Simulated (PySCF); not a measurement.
# C6H7ClO at 2 levels of theory: results, times and hardware

C6H7ClO (SMILES CC1=CC(Cl)C=CO1) has 15 atoms, and is taken here as neutral and with spin multiplicity 1. An NMR calculation at the PBE0/pcSseg-1 level (178 basis functions) needed 31 s in PySCF, on 1 thread of an Arm Neoverse V1. Every run below took under a minute.

Neighbour distances: C–Cl 1.87 Å, C–O 1.35 to 1.37 Å, C–C 1.33 to 1.49 Å, C–H 1.08 to 1.09 Å. NMR calculations, computed with PySCF 2.14.0 (with in-house routines). Settings: density fitting. Each one ran with 1 thread of an Arm Neoverse V1.

| Method | Basis | Mean C shielding (ppm) | Mean H shielding (ppm) | HOMO–LUMO gap (eV) | Wall time | Notes |
| --- | --- | --- | --- | --- | --- | --- |
| OPBE | cc-pVDZ (151 functions) | 103.0 | 27.61 | 4.55 | 30 s |  |
| PBE0 | pcSseg-1 (178 functions) | 84.8 | 27.50 | 6.53 | 31 s | also field gradients and fields on a grid |

No ratio is drawn from the two times, since the runs differ in settings.

Each time is the wall time of a single run on a shared host, where other jobs can slow it. Results belong to these settings; their convergence is not shown here.
